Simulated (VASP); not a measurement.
# What PBE and r²SCAN cost for Rh

The system is a crystal of composition Rh. A run at the r²SCAN level (8 atoms, 4×4×4 k mesh) finished in 4.7 min in VASP, with 1 MPI rank on an Intel Xeon 6975P-C (Granite Rapids). Every run below took under five minutes.

Cell: 8 atoms, space group Pm-3n, edges of 4.817 Å, angles of 90°, 13.97 Å³ per atom. Single points, run with VASP 6.6.1. Settings: a 4×4×4 k mesh; no spin polarisation.

| Method | Basis | Gap (eV) | Pressure (GPa) | Wall time | Hardware | Notes |
| --- | --- | --- | --- | --- | --- | --- |
| PBE | PAW (Rh_pv), 520 eV | none | 10.7 | 41 s | 1 MPI rank, AMD EPYC 9R45 (Zen 5) |  |
| PBEsol | PAW (Rh_pv), 500 eV | none | 0.2 | 48 s | 1 MPI rank, AMD EPYC (Zen 5) | also fields on a grid |
| r²SCAN | PAW (Rh_sv_GW), 680 eV | none | 4.4 | 4.7 min | 1 MPI rank, Intel Xeon 6975P-C (Granite Rapids) | also fields on a grid |

No ratio to PBE is drawn for r²SCAN, since the runs differ in hardware and settings. The time of r²SCAN includes a first step with PBE, which took 1.7 min.

Each step of the r²SCAN run was launched with `mpirun -np 1 vasp_std > vasp.out`.

Times are wall-clock times, each measured once on a host shared with other jobs, which makes it rough. Results belong to these settings; their convergence is not shown here.
